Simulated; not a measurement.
# How long does CCSD(T) take for AlSiNH4?

AlSiNH4 has 7 atoms, and is taken here as neutral and with spin multiplicity 1. A run at the CCSD(T)/def2-TZVPP level (171 basis functions) took 19 s, on 2 threads of an Arm Neoverse V2. Every run below took under a minute.

Neighbour distances: Al–Si 2.55 Å, Si–N 1.72 Å, Al–H 1.60 to 1.61 Å, N–H 1.01 Å. Single points, computed with an electronic-structure code. Settings: def2-TZVPP (171 functions). Hardware for each run: 2 threads of an Arm Neoverse V2.
- PBE-D4: 1.9 s; energy −588.72871 hartree
- r²SCAN-D4: 3.5 s; energy −588.98835 hartree
- B3LYP-D4: 2.3 s; energy −589.13705 hartree
- PBE0-D4: 2.3 s; energy −588.77924 hartree, HOMO–LUMO gap 3.03 eV
- ωB97M-V: 7.0 s; energy −589.01571 hartree
- CCSD(T) (11 frozen orbitals): 19 s; energy −588.08670 hartree, correlation energy −0.45575 hartree

With matching settings and hardware, r²SCAN-D4 took about 1.8 times as long as PBE-D4, ωB97M-V about 3.7 times and CCSD(T) about 9.7 times.

The CCSD(T) run was launched with `dft run in.yaml --threads 2 --pin off --events-out ev --progress --plain --max-ram 4352MiB`.

Times are wall-clock times, each measured once on a shared host, where other jobs can slow it. The program was a development build of December 2026, and later builds may differ in speed. Unless noted, its times include a search for a lower state from other starts. The results hold for the settings shown, and need not be converged.
